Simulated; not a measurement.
# C2H4OSi: results and run times by method

C2H4OSi has 8 atoms, and is taken here as neutral and with spin multiplicity 1. A run at the CCSD(T)/def2-TZVPP level (191 basis functions) took 70 s, on 2 threads of an Arm Neoverse V1. Every run below took under five minutes.

Neighbour distances include: Si–C 1.70 Å, C–O 1.42 Å, C–C 1.49 Å, O–H 0.96 Å. Single points, run with an electronic-structure code. Settings: def2-TZVPP (191 functions). Each one ran with 2 threads of an Arm Neoverse V1.
- PBE-D4: 2.9 s; energy −442.98008 hartree
- r²SCAN-D4: 7.5 s; energy −443.19003 hartree
- B3LYP-D4: 6.5 s; energy −443.34024 hartree
- PBE0-D4: 7.5 s; energy −443.01029 hartree, HOMO–LUMO gap 3.81 eV
- ωB97M-V: 16 s; energy −443.22956 hartree
- CCSD(T) (8 frozen orbitals): 70 s; energy −442.55930 hartree, correlation energy −0.73057 hartree

On like hardware and at like settings, r²SCAN-D4 took about 2.6 times as long as PBE-D4, ωB97M-V about 5.3 times and CCSD(T) about 24 times.

The CCSD(T) run was launched with `dft run in.yaml --threads 2 --pin off --events-out ev --progress --plain --max-ram 4352MiB`.

Times are wall-clock times, each measured once on a host shared with other jobs, which makes it rough. The program was a development build of December 2026, and later builds may differ in speed. Unless noted, its times include a search for a lower state from other starts. The results hold for the settings shown, and need not be converged.
